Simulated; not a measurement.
# The cost of calculations on SrLaCuS3

The system is a periodic cell of composition SrLaCuS3. A relaxation of cell and atoms at the r²SCAN level (24 atoms, 6×10×4 k mesh) finished in 9.3 min, on 8 threads of an Intel Xeon Platinum 8375C (Ice Lake).

Starting cell: 24 atoms, space group Pnma, edges of 8.307, 4.022 and 16.245 Å, angles of 90°, 22.61 Å³ per atom. Relaxations of cell and atoms, run with an electronic-structure code. Settings: a 6×10×4 k mesh; no spin polarisation. Each run used 8 threads of an Intel Xeon Platinum 8375C (Ice Lake).
- PBE-D3(BJ) (plane waves to 420 eV with PAW): 5.6 min; relaxed volume 21.66 Å³/atom, gap 0.54 eV
- PBEsol (plane waves to 420 eV with PAW): 5.8 min; relaxed volume 21.52 Å³/atom, gap 0.46 eV
- r²SCAN (plane waves to 500 eV with PAW): 9.3 min; relaxed volume 22.45 Å³/atom, gap 0.73 eV

No ratio to PBE-D3(BJ) is drawn for r²SCAN, since the runs differ in settings.

The r²SCAN run was launched with `dft run input.yaml --threads 8 --pin off --max-ram 22528MiB --backend cpu --events-out ev --progress --plain --runs-dir out`.

Each time is the wall time of a single run on a shared host, where other jobs can slow it. The program was a development build of December 2026, and later builds may differ in speed. Gaps are read on the k mesh, which can miss the band edges. The results hold for the settings shown, and need not be converged.
